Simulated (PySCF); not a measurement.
# What ωB97X and PBE0 cost for C4H5OS

C4H5OS (SMILES C=C([S-])C(C)=O) has 11 atoms, and is taken here with a charge of −1 and with spin multiplicity 1. An NMR calculation at the PBE0/pcSseg-1 level (134 basis functions) needed 10 s in PySCF, on 1 thread of an Arm Neoverse V1. Every run below took under a minute.

Neighbour distances: C–S 1.72 Å, C–O 1.22 Å, C–C 1.33 to 1.53 Å, C–H 1.08 to 1.09 Å. NMR calculation, run with PySCF 2.14.0 (with in-house routines). Settings: pcSseg-1 (134 functions); density fitting. PBE0 took 10 s on 1 thread of an Arm Neoverse V1. Result: mean C shielding 62.4 ppm, mean H shielding 28.66 ppm, HOMO–LUMO gap 4.98 eV.

Another geometry was used too. Neighbour distances: C–S 1.75 Å, C–O 1.23 Å, C–C 1.36 to 1.52 Å, C–H 1.09 to 1.10 Å. Single point, computed with PySCF 2.14.0 (with in-house routines). Settings: ma-def2-SVP (137 functions); density fitting. ωB97X-D3(BJ) took 8.3 s on 1 thread of an Intel Xeon Platinum 8375C (Ice Lake). Result: energy −628.70369 hartree, HOMO–LUMO gap 7.52 eV.

Each time is the wall time of a single run on a shared host, where other jobs can slow it. Results belong to these settings; their convergence is not shown here.
